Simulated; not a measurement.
# How long does HSE06 take for In32O48F?

The system is a supercell of composition In32O48F with a charge of −1 per cell. A run at the HSE06 level (81 atoms, 1×1×1 k mesh) took 44 s, on one NVIDIA H100 GPU and 4 threads of an AMD EPYC 7R13 (Zen 3).

Cell: 81 atoms, edges of 10.161 Å, angles of 90°, 12.95 Å³ per atom. Single points with forces, populations and analysis of states, computed with an electronic-structure code. Settings: no spin polarisation. Each one ran with one NVIDIA H100 GPU and 4 threads of an AMD EPYC 7R13 (Zen 3).
- PBE (plane waves to 420 eV with PAW; 1×1×1 shifted mesh; symmetry off): 6.4 s; gap 2.12 eV, largest force 0.093 eV/Å
- PBEsol (plane waves to 420 eV with PAW; 1×1×1 mesh): 5.7 s; gap 0.88 eV, largest force 0.075 eV/Å
- r²SCAN (plane waves to 500 eV with PAW; 1×1×1 shifted mesh; symmetry off): 9.3 s; gap 2.58 eV, largest force 0.094 eV/Å
- HSE06 (plane waves to 420 eV with PAW; 1×1×1 mesh): 44 s; gap 2.49 eV, largest force 0.114 eV/Å

No ratio to PBE is drawn for r²SCAN or HSE06, since the runs differ in settings. The gap is 1.61 eV wider with HSE06 than with PBEsol.

The HSE06 run was launched with `dft run in.yaml --threads 4 --pin off --max-ram 38950MiB --runs-dir r --events-out ev --progress --plain --backend cuda --devices 0, --max-vram 37GiB`.

Times are wall-clock times, each measured once on a host shared with other jobs, which makes it rough. Other jobs may have used the GPU too. The program was a development build of December 2026, and later builds may differ in speed. Gaps lie between the cell's highest filled and lowest empty level on the k mesh. The results hold for the settings shown, and need not be converged.
